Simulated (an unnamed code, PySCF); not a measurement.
# C7H12 at 5 levels of theory: results, times and hardware

C7H12 (SMILES CC1CC2C(C)C12) has 19 atoms, and is taken here as neutral and with spin multiplicity 1. A run at the CCSD(T)/def2-SVP level (158 basis functions) needed 47 s in the unnamed code, on 4 threads of an Arm Neoverse V1.

Neighbour distances: C–C 1.50 to 1.55 Å, C–H 1.08 to 1.09 Å. NMR calculations, computed with PySCF 2.14.0 (with in-house routines). Settings: density fitting. Hardware for each run: 1 thread of an Arm Neoverse V2.

| Method | Basis | Mean C shielding (ppm) | Mean H shielding (ppm) | HOMO–LUMO gap (eV) | Notes |
| --- | --- | --- | --- | --- | --- |
| PBE | pcSseg-0 (87 functions) | 166.0 | 31.85 | 7.86 | continuum solvent, cyclohexane |
| PBE0 | pcSseg-1 (179 functions) | 163.3 | 30.53 | 9.00 | also field gradients |

Another geometry was used too. Neighbour distances: C–C 1.50 to 1.57 Å, C–H 1.10 to 1.11 Å. Single points, computed with the unnamed code. Each run used 4 threads of an Arm Neoverse V1.

| Method | Basis | Energy (hartree) | Correlation energy (hartree) | Wall time | Notes |
| --- | --- | --- | --- | --- | --- |
| MP2 | def2-TZVPP (385 functions) | −273.28800 | −1.19358 | 11 s | 7 frozen orbitals |
| CCSD(T) | def2-SVP (158 functions) | −272.90024 | −1.09493 | 47 s | 7 frozen orbitals |

No cost ratio is given, since the runs differ in settings.

Neighbour distances: C–C 1.50 to 1.55 Å, C–H 1.08 to 1.09 Å. Single point, computed with the unnamed code. Settings: def2-SVP (158 functions); no search from other starts. r²SCAN-D4 took 2.7 s on 4 threads of an Arm Neoverse V1. Result: energy −273.54258 hartree.

The CCSD(T)/def2-SVP run was launched with `dft run input.yaml --threads 4 --pin off --max-ram 8700MiB --events-out events.jsonl --progress --plain --runs-dir runs`.

Times are wall-clock times, each measured once on a host shared with other jobs, which makes it rough. The times of the unnamed code are those of a development build of December 2026. Unless noted, its times include a search for a lower state from other starts. Results belong to these settings; their convergence is not shown here.
